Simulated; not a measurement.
# What PBE and CCSD(T) cost for C7H6N2

C7H6N2 has 15 atoms, and is taken here with a charge of +1 and with spin multiplicity 2. A run at the CCSD(T)/def2-TZVPP level (363 basis functions) finished in 3.2 min, on one NVIDIA H100 GPU and 2 threads of an AMD EPYC 7R13 (Zen 3). Every run below took under five minutes.

Neighbour distances include: N–N 1.34 Å, C–N 1.31 to 1.36 Å, C–C 1.38 to 1.42 Å, N–H 1.00 Å. Single points, run with an electronic-structure code. Settings: unrestricted. Each one ran with one NVIDIA H100 GPU and 2 threads of an AMD EPYC 7R13 (Zen 3).

| Method | Basis | Energy (hartree) | Correlation energy (hartree) | Wall time | Notes |
| --- | --- | --- | --- | --- | --- |
| PBE-D4 | def2-TZVPP (363 functions) | −379.23754 | – | 12 s |  |
| r²SCAN-D4 | def2-TZVPP (363 functions) | −379.47998 | – | 19 s |  |
| B3LYP-D4 | def2-TZVPP (363 functions) | −379.71112 | – | 11 s |  |
| PBE0-D4 | def2-TZVPP (363 functions) | −379.25356 | – | 9.6 s |  |
| ωB97M-V | def2-TZVPP (363 functions) | −379.54331 | – | 21 s |  |
| B2PLYP | def2-TZVPP (363 functions) | −379.36265 | – | 15 s | 9 frozen orbitals |
| MP2 | def2-QZVPP (693 functions) | −378.83766 | −1.49869 | 22 s | 9 frozen orbitals |
| CCSD(T) | def2-TZVPP (363 functions) | −378.86316 | −1.53974 | 3.2 min | 9 frozen orbitals |

No ratio to PBE-D4/def2-TZVPP is drawn for the higher levels, because of different settings or searches for a lower state. ⟨S²⟩ of the unrestricted determinant reaches 1.17, against 0.75 for a pure spin state. A busy host probably lengthened several of these runs.

The CCSD(T)/def2-TZVPP run was launched with `dft run in.yaml --threads 2 --pin off --events-out ev --progress --plain --max-ram 32768MiB --backend cuda --devices 0, --max-vram 18GiB`.

Each time is the wall time of a single run on a host shared with other jobs, which makes it rough. Other jobs may have used the GPU too. The program was a development build of December 2026, and later builds may differ in speed. Unless noted, its times include a search for a lower state from other starts. The results hold for the settings shown, and need not be converged.
